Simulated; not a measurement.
PtHg4 at 3 levels of theory: results, times and hardware

The system is a crystal of composition PtHg4. A relaxation of cell and atoms at the r²SCAN level (5 atoms, 8×8×8 k mesh) took 2.2 min, on 1 thread of an Arm Neoverse V1. Every run below took under five minutes.

Starting cell: 5 atoms, space group Im-3m, edges of 5.369 Å, angles of 109.5°, 23.83 Å³ per atom. Relaxations of cell and atoms, computed with an electronic-structure code. Settings: an 8×8×8 k mesh; no spin polarisation. Each one ran with 1 thread of an Arm Neoverse V1.

Method  Basis        Relaxed volume (Å³/atom)  Gap (eV)  Wall time
PBE     PAW, 420 eV  25.81                     none      72 s
PBEsol  PAW, 420 eV  24.18                     none      46 s
r²SCAN  PAW, 500 eV  24.82                     none      2.2 min

No ratio to PBE is drawn for r²SCAN, since the runs differ in settings.

The r²SCAN run was launched with:
    dft run input.yaml --threads 1 --pin off --max-ram 2560MiB --backend cpu --events-out ev --progress --plain --runs-dir out

Each time is the wall time of a single run on a shared host, where other jobs can slow it. The program was a development build of December 2026, and later builds may differ in speed. The results hold for the settings shown, and need not be converged.
